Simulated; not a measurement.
The cost of calculations on K2S2

K2S2 has 4 atoms, and is taken here with a charge of −1 and with spin multiplicity 2. A run at the RPA@PBE/def2-TZVPD level (164 basis functions) took 7.0 s, on 4 threads of an Arm Neoverse V1, building on an earlier run.

Neighbour distances: K–K 4.35 Å, K–S 2.94 Å, S–S 2.16 Å. Single points, computed with an electronic-structure code. Settings: unrestricted; no search from other starts. Each one ran with 4 threads of an Arm Neoverse V1.

Method     Basis                       Energy (hartree)  Correlation energy (hartree)  Wall time  Notes
PBE-D4     def2-TZVPD (164 functions)  −1995.60897       –                             5.0 s      started from an earlier run
B97M-V     def2-TZVPD (164 functions)  −1995.87022       –                             20 s       started from an earlier run
r²SCAN-D4  def2-TZVPD (164 functions)  −1996.25281       –                             12 s       started from an earlier run
HF         6-31G (80 functions)        −1993.32989       –                             1.1 s
B3LYP-D4   def2-TZVPD (164 functions)  −1996.44596       –                             7.0 s      started from an earlier run
BHLYP-D4   def2-TZVPD (164 functions)  −1996.39278       –                             8.0 s      started from an earlier run
ωB97X-V    def2-TZVPD (164 functions)  −1996.08154       –                             48 s       started from an earlier run
RPA@PBE    def2-TZVPD (164 functions)  −1994.56572       −1.11110                      7.0 s      20 frozen orbitals; started from an earlier run

No ratio to PBE-D4/def2-TZVPD is drawn for the higher levels, because of a start from an earlier run. The highest filled level lies above zero in at least one run, where the extra charge is then held only by the finite basis.

The RPA@PBE/def2-TZVPD run was launched with:
    dft run in.yaml --threads 4 --pin off --events-out ev --progress --plain --max-ram 3916MiB

Each time is the wall time of a single run on a shared host, where other jobs can slow it. The times of the program are those of a development build of December 2026. Results belong to these settings; their convergence is not shown here.
